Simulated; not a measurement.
# Timings for Li32AsCl31: r²SCAN and HSE06

The system is a supercell of composition Li32AsCl31. A run at the HSE06 level (64 atoms, 1×1×1 shifted k mesh) took 15 s, on one NVIDIA GB200 GPU and 8 threads of an Arm Neoverse V2. Every run below took under a minute.

Cell: 64 atoms, edges of 10.133 Å, angles of 90°, 16.26 Å³ per atom. Single points with forces, populations and analysis of states, computed with an electronic-structure code. Settings: a 1×1×1 shifted k mesh; no spin polarisation; symmetry off. Each one ran with one NVIDIA GB200 GPU and 8 threads of an Arm Neoverse V2.

| Method | Basis | Gap (eV) | Largest force (eV/Å) | Wall time |
| --- | --- | --- | --- | --- |
| r²SCAN | PAW, 500 eV | none | 0.037 | 4.2 s |
| HSE06 | PAW, 420 eV | 1.11 | 0.037 | 15 s |

No ratio is drawn from the two times, since the runs differ in settings.

The HSE06 run was launched with `dft run in.yaml --threads 8 --pin off --max-ram 118750MiB --runs-dir r --events-out ev --progress --plain --backend cuda --devices 0, --max-vram 170GiB`.

Each time is the wall time of a single run on a shared host, where other jobs can slow it. Other jobs may have used the GPU too. The times of the program are those of a development build of December 2026. Gaps lie between the cell's highest filled and lowest empty level on the k mesh. The 1×1×1 mesh is coarse, and a denser one would cost more. Results belong to these settings; their convergence is not shown here.
